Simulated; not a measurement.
# Timings for AgAl3: PBE, r²SCAN and more

The system is a crystal of composition AgAl3. A run at the r²SCAN level (4 atoms, 12×12×12 k mesh) took 27 s, on 1 thread of an Intel Xeon 6975P-C (Granite Rapids).

Cell: 4 atoms, space group Pm-3m, edges of 4.079 Å, angles of 90°, 16.97 Å³ per atom. Single points with forces, stress, bands on a path, DOS, Bader charges, populations and fields on a grid, run with an electronic-structure code. Settings: a 12×12×12 k mesh; no spin polarisation. Hardware for each run: 1 thread of an Intel Xeon 6975P-C (Granite Rapids).

| Method | Basis | Gap (eV) | Pressure (GPa) | Wall time |
| --- | --- | --- | --- | --- |
| LDA | PAW, 420 eV | none | −5.1 | 21 s |
| PBE | PAW, 420 eV | none | 0.0 | 21 s |
| r²SCAN | PAW, 500 eV | none | −2.6 | 27 s |

No ratio to PBE is drawn for r²SCAN, since the runs differ in settings.

The r²SCAN run was launched with `dft run input.yaml --threads 1 --pin off --max-ram 2048MiB --backend cpu --events-out ev --progress --plain --runs-dir out`.

Times are wall-clock times, each measured once on a shared host, where other jobs can slow it. The program was a development build of December 2026, and later builds may differ in speed. Results belong to these settings; their convergence is not shown here.
